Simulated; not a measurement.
How long does HSE06 take for NaZn31Se32?

The system is a supercell of composition NaZn31Se32 with a charge of −1 per cell. A run at the HSE06 level (64 atoms, 1×1×1 shifted k mesh) took 60 s, on one NVIDIA GB300 GPU and 8 threads of an Arm Neoverse V2. Every run below took under five minutes.

Cell: 64 atoms, edges of 11.267 Å, angles of 90°, 22.35 Å³ per atom. Single point with forces, populations and analysis of states, run with an electronic-structure code. Settings: plane waves to 420 eV with PAW; a 1×1×1 shifted k mesh; no spin polarisation; symmetry off. HSE06 took 60 s on one NVIDIA GB300 GPU and 8 threads of an Arm Neoverse V2. Result: gap 3.57 eV, largest force 0.101 eV/Å.

Starting cell: 64 atoms, edges of 11.267 Å, angles of 90°, 22.35 Å³ per atom. Its atoms' positions may differ from those above. Relaxation of the atoms, run with an electronic-structure code. Further output: populations. Settings: plane waves to 420 eV with PAW; a 1×1×1 shifted k mesh; no spin polarisation; symmetry off. PBEsol took 7.6 s on one NVIDIA GB300 GPU and 8 threads of an Arm Neoverse V2. Result: gap 2.36 eV.

The HSE06 run was launched with:
    dft run in.yaml --threads 8 --pin off --max-ram 118750MiB --runs-dir r --events-out ev --progress --plain --backend cuda --devices 0,

Each time is the wall time of a single run on a shared host, where other jobs can slow it. Other jobs may have used the GPU too. The times of the program are those of a development build of December 2026. Gaps lie between the cell's highest filled and lowest empty level on the k mesh. The results hold for the settings shown, and need not be converged.
